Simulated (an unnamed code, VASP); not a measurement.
The cost of calculations on LuAgO2

The system is a crystal of composition LuAgO2. A relaxation of cell and atoms at the r²SCAN+rVV10 level (4 atoms, 8×8×8 k mesh) finished in 86 s in the unnamed code, on 2 threads of an Arm Neoverse V2.

Starting cell: 4 atoms, space group R3m, edges of 5.588 Å, angles of 39°, 15.51 Å³ per atom. Relaxation of cell and atoms, computed with the unnamed code. Settings: plane waves to 500 eV with PAW; an 8×8×8 k mesh; no spin polarisation. r²SCAN+rVV10 took 86 s on 2 threads of an Arm Neoverse V2. Result: relaxed volume 15.59 Å³/atom, no gap.

The cell is the same as at the start above. Single point with forces and stress, computed with VASP 6.6.1. Settings: plane waves to 600 eV with PAW (Ag, Lu, O); an 8×8×8 k mesh; no spin polarisation; PBEsol. Result: no gap, pressure 0.4 GPa, largest force 0.119 eV/Å.

The r²SCAN+rVV10 run was launched with:
    dft run input.yaml --threads 2 --pin off --max-ram 2211MiB --backend cpu --events-out ev --progress --plain --runs-dir out

Each time is the wall time of a single run on a host shared with other jobs, which makes it rough. The unnamed code was a development build of December 2026, and later builds may differ in speed. Results belong to these settings; their convergence is not shown here.
